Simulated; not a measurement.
# CBGe at 13 levels of theory: results, times and hardware

CBGe has 3 atoms, and is taken here as neutral and with spin multiplicity 6, which need not be its ground state. A run at the CCSDT(Q)/cc-pVDZ level (55 basis functions) took 37 s, on 1 thread of an Arm Neoverse V2. Every run below took under a minute.

Neighbour distances: Ge–C 1.90 Å, B–C 1.40 Å. Single points, computed with an electronic-structure code.

| Method | Basis | Energy (hartree) | Correlation energy (hartree) | Wall time | Hardware | Notes |
| --- | --- | --- | --- | --- | --- | --- |
| PBE | cc-pVDZ (55 functions) | −2139.19369 | – | 7.0 s | 1 thread, Arm Neoverse V2 | unrestricted |
| B97M-V | cc-pVDZ (55 functions) | −2139.21517 | – | 24 s | 1 thread, Arm Neoverse V2 | unrestricted |
| r²SCAN | cc-pVDZ (55 functions) | −2139.55621 | – | 10 s | 1 thread, Arm Neoverse V2 | unrestricted |
| HF | cc-pVDZ (55 functions) | −2137.63313 | – | 2.2 s | 1 thread, Arm Neoverse V2 | unrestricted |
| B3LYP | cc-pVDZ (55 functions) | −2139.63990 | – | 4.2 s | 1 thread, Arm Neoverse V2 | unrestricted |
| PBE0 | cc-pVDZ (55 functions) | −2139.25325 | – | 2.3 s | 1 thread, Arm Neoverse V2 | unrestricted |
| ωB97M-V | cc-pVDZ (55 functions) | −2139.45155 | – | 8.0 s | 1 thread, Arm Neoverse V2 | unrestricted |
| B2PLYP | cc-pVDZ (55 functions) | −2139.10199 | – | 3.1 s | 1 thread, Arm Neoverse V2 | 16 frozen orbitals; unrestricted |
| RPA@PBE | cc-pVDZ (55 functions) | −2137.96024 | −0.35715 | 12 s | 1 thread, Arm Neoverse V2 | 16 frozen orbitals; unrestricted |
| CCSD(T) | cc-pVDZ (55 functions) | −2137.85056 | −0.21743 | 15 s | 1 thread, Arm Neoverse V2 | 16 frozen orbitals; unrestricted |
| CCSD(T) | def2-TZVPP (110 functions) | −2137.93995 | −0.26870 | 25 s | 1 × NVIDIA H100 + 2 threads, AMD EPYC 7R13 (Zen 3) | 16 frozen orbitals; restricted open-shell |
| BCCD(T) | cc-pVDZ (55 functions) | −2137.86902 | −0.23590 | 21 s | 1 thread, Arm Neoverse V2 | 11 frozen orbitals; unrestricted |
| CCSDT | cc-pVDZ (55 functions) | −2137.85284 | −0.21982 | 22 s | 1 thread, Arm Neoverse V2 | 16 frozen orbitals; unrestricted; density fitting |
| CCSDT(Q) | cc-pVDZ (55 functions) | −2137.85394 | −0.22081 | 37 s | 1 thread, Arm Neoverse V2 | 16 frozen orbitals; unrestricted |

No ratio to PBE/cc-pVDZ is drawn for the higher levels, because of different hardware or settings or searches for a lower state. CCSDT(Q)/cc-pVDZ lies 3.38 millihartree below CCSD(T)/cc-pVDZ.

The CCSDT(Q)/cc-pVDZ run was launched with `dft run in.yaml --threads 1 --pin off --events-out ev --progress --plain --max-ram 2393MiB`.

Times are wall-clock times, each measured once on a host shared with other jobs, which makes it rough. Other jobs may have used the GPU too. The program was a development build of December 2026, and later builds may differ in speed. Unless noted, its times include a search for a lower state from other starts. The results hold for the settings shown, and need not be converged.
